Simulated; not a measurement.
# What HF and r²SCAN cost for SnGeH3ClF

SnGeH3ClF (SMILES [F][SnH][GeH2][Cl]) has 7 atoms, and is taken here as neutral and with spin multiplicity 2. A run at the r²SCAN-D4/def2-SVP level (105 basis functions) took 5.7 s, on 2 threads of an Arm Neoverse V2.

Neighbour distances include: Sn–Ge 2.86 Å, Sn–F 2.03 Å, Ge–Cl 2.12 Å, Sn–H 1.90 Å. Single points, run with an electronic-structure code. Settings: unrestricted. Hardware for each run: 2 threads of an Arm Neoverse V2.

| Method | Basis | Energy (hartree) | Wall time | Notes |
| --- | --- | --- | --- | --- |
| r²SCAN-D4 | def2-SVP (105 functions) | −2852.69180 | 5.7 s | no search from other starts; core potential |
| HF | STO-3G (62 functions) | −8569.43807 | 2.7 s |  |

No ratio is drawn from the two times, since the runs differ in settings.

The r²SCAN-D4/def2-SVP run was launched with `dft run input.yaml --threads 2 --pin off --max-ram 4350MiB --events-out events.jsonl --progress --plain --runs-dir runs`.

Each time is the wall time of a single run on a host shared with other jobs, which makes it rough. The times of the program are those of a development build of December 2026. Unless noted, its times include a search for a lower state from other starts. The results hold for the settings shown, and need not be converged.
